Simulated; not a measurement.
# CH2ClIO2 at 11 levels of theory: results, times and hardware

CH2ClIO2 (SMILES OC(O)(Cl)I) has 7 atoms, and is taken here as neutral and with spin multiplicity 1. A run at the CCSD(T)/def2-TZVPP level (213 basis functions) took 41 s, on 4 threads of an Intel Xeon 6975P-C (Granite Rapids). Every run below took under a minute.

Neighbour distances: C–I 2.18 Å, C–Cl 1.83 Å, C–O 1.34 to 1.36 Å, O–H 0.96 to 0.97 Å. Single points, run with an electronic-structure code. Settings: core potential. Each run used 4 threads of an Intel Xeon 6975P-C (Granite Rapids).

| Method | Basis | Energy (hartree) | Correlation energy (hartree) | HOMO–LUMO gap (eV) | Dipole (D) | Wall time | Notes |
| --- | --- | --- | --- | --- | --- | --- | --- |
| LDA | def2-TZVPP (213 functions) | −944.45162 | – | 3.64 | – | 0.75 s |  |
| revPBE-D4 | def2-TZVPP (213 functions) | −947.67891 | – | 3.71 | – | 1.1 s |  |
| B97M-V | def2-TZVPP (213 functions) | −947.57530 | – | 4.23 | – | 3.0 s |  |
| r²SCAN-D4 | def2-TZVPP (213 functions) | −947.75352 | – | 4.09 | 2.13 | 2.0 s | also forces |
| BHLYP-D4 | def2-TZVPP (213 functions) | −947.61154 | – | 7.75 | – | 1.7 s |  |
| HSE06-D4 | def2-TZVPP (213 functions) | −947.40580 | – | 4.99 | – | 1.9 s |  |
| PBE0-D4 | def2-TZVPP (213 functions) | −947.42363 | – | 5.77 | – | 1.6 s |  |
| B2PLYP | def2-TZVPP (213 functions) | −947.32986 | – | – | – | 3.1 s | 12 frozen orbitals |
| MP2 | def2-QZVPP (383 functions) | −946.59211 | −1.57654 | – | – | 9.5 s | 12 frozen orbitals |
| RPA@PBE | def2-TZVPP (213 functions) | −946.83104 | −1.89958 | – | – | 3.4 s | 12 frozen orbitals |
| CCSD(T) | def2-TZVPP (213 functions) | −946.36151 | −1.36855 | – | – | 41 s | 12 frozen orbitals |

With matching settings and hardware, B2PLYP/def2-TZVPP took about 3.0 times as long as revPBE-D4/def2-TZVPP, RPA@PBE/def2-TZVPP about 3.2 times and CCSD(T)/def2-TZVPP about 39 times. No ratio to revPBE-D4/def2-TZVPP is drawn for r²SCAN-D4/def2-TZVPP or MP2/def2-QZVPP, since the runs differ in settings.

The CCSD(T)/def2-TZVPP run was launched with `dft run in.yaml --threads 4 --pin off --events-out ev --progress --plain --max-ram 10444MiB`.

Times are wall-clock times, each measured once on a shared host, where other jobs can slow it. The times of the program are those of a development build of December 2026. Unless noted, its times include a search for a lower state from other starts. The results hold for the settings shown, and need not be converged.
